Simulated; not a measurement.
# BSiP: results and run times by method

BSiP has 3 atoms, and is taken here as neutral and with spin multiplicity 1. A run at the CCSDT(Q)/cc-pVTZ level (98 basis functions) finished in 27 s, on one NVIDIA H100 GPU and 2 threads of an AMD EPYC 7R13 (Zen 3). Every run below took under a minute.

Neighbour distances: B–P 1.76 Å, B–Si 1.94 Å. Single points, run with an electronic-structure code.

| Method | Basis | Energy (hartree) | Correlation energy (hartree) | Wall time | Hardware | Notes |
| --- | --- | --- | --- | --- | --- | --- |
| PBE | cc-pVTZ (98 functions) | −655.26114 | – | 11 s | 1 thread, AMD EPYC 7R13 (Zen 3) | unrestricted |
| r²SCAN | cc-pVTZ (98 functions) | −655.52452 | – | 53 s | 1 thread, AMD EPYC 7R13 (Zen 3) | unrestricted |
| HF | cc-pVTZ (98 functions) | −654.27906 | – | 12 s | 1 thread, AMD EPYC 7R13 (Zen 3) | unrestricted |
| B3LYP | cc-pVTZ (98 functions) | −655.63743 | – | 8.0 s | 1 thread, AMD EPYC 7R13 (Zen 3) | unrestricted |
| PBE0 | cc-pVTZ (98 functions) | −655.30509 | – | 13 s | 1 thread, AMD EPYC 7R13 (Zen 3) | unrestricted |
| ωB97M-V | cc-pVTZ (98 functions) | −655.54154 | – | 47 s | 1 thread, AMD EPYC 7R13 (Zen 3) | unrestricted |
| B2PLYP | cc-pVTZ (98 functions) | −655.32442 | – | 27 s | 1 thread, AMD EPYC 7R13 (Zen 3) | 11 frozen orbitals; unrestricted |
| RPA@PBE | cc-pVTZ (98 functions) | −654.79791 | −0.59721 | 12 s | 1 thread, AMD EPYC 7R13 (Zen 3) | 11 frozen orbitals; unrestricted |
| SC-NEVPT2(2,3) | cc-pVDZ (50 functions) | −654.49518 | – | 4.1 s | 1 thread, Arm Neoverse V2 | frozen core; also forces |
| CCSD(T) | cc-pVDZ (50 functions) | −654.54041 | −0.28398 | 4.1 s | 1 thread, Arm Neoverse V2 | 11 frozen orbitals; unrestricted; no search from other starts; also forces |
| CCSDT(Q) | cc-pVTZ (98 functions) | −654.63544 | −0.40096 | 27 s | 1 × NVIDIA H100 + 2 threads, AMD EPYC 7R13 (Zen 3) | 11 frozen orbitals |

No ratio to PBE/cc-pVTZ is drawn for the higher levels, because of different hardware or settings or searches for a lower state. ⟨S²⟩ of the unrestricted determinant reaches 1.47, against 0.00 for a pure spin state. The T1 diagnostic reaches 0.083, so coupled cluster is less dependable here than usual.

The CCSDT(Q)/cc-pVTZ run was launched with `dft run in.yaml --threads 2 --pin off --events-out ev --progress --plain --max-ram 24576MiB --backend cuda --devices 0, --max-vram 18GiB`.

Each time is the wall time of a single run on a host shared with other jobs, which makes it rough. Other jobs may have used the GPU too. The times of the program are those of a development build of December 2026. Unless noted, its times include a search for a lower state from other starts. The results hold for the settings shown, and need not be converged.
